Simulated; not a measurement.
How long does r²SCAN take for LiSr3?

The system is a crystal of composition LiSr3. A relaxation of cell and atoms at the r²SCAN level (4 atoms, 8×8×8 k mesh) took 83 s, on 1 thread of an Arm Neoverse V2. Every run below took under five minutes.

Starting cell: 4 atoms, space group Pm-3m, edges of 5.579 Å, angles of 90°, 43.41 Å³ per atom. Relaxations of cell and atoms, run with an electronic-structure code. Settings: an 8×8×8 k mesh; no spin polarisation.

Method  Basis        Relaxed volume (Å³/atom)  Gap (eV)  Wall time  Hardware
PBE     PAW, 420 eV  47.08                     none      55 s       1 thread, Intel Xeon Platinum 8259CL (Cascade Lake)
r²SCAN  PAW, 500 eV  48.41                     none      83 s       1 thread, Arm Neoverse V2

No cost ratio is given, since the runs differ in hardware and settings.

The r²SCAN run was launched with:
    dft run input.yaml --threads 1 --pin off --max-ram 3072MiB --backend cpu --events-out ev --progress --plain --runs-dir out

Each time is the wall time of a single run on a host shared with other jobs, which makes it rough. The program was a development build of December 2026, and later builds may differ in speed. The results hold for the settings shown, and need not be converged.
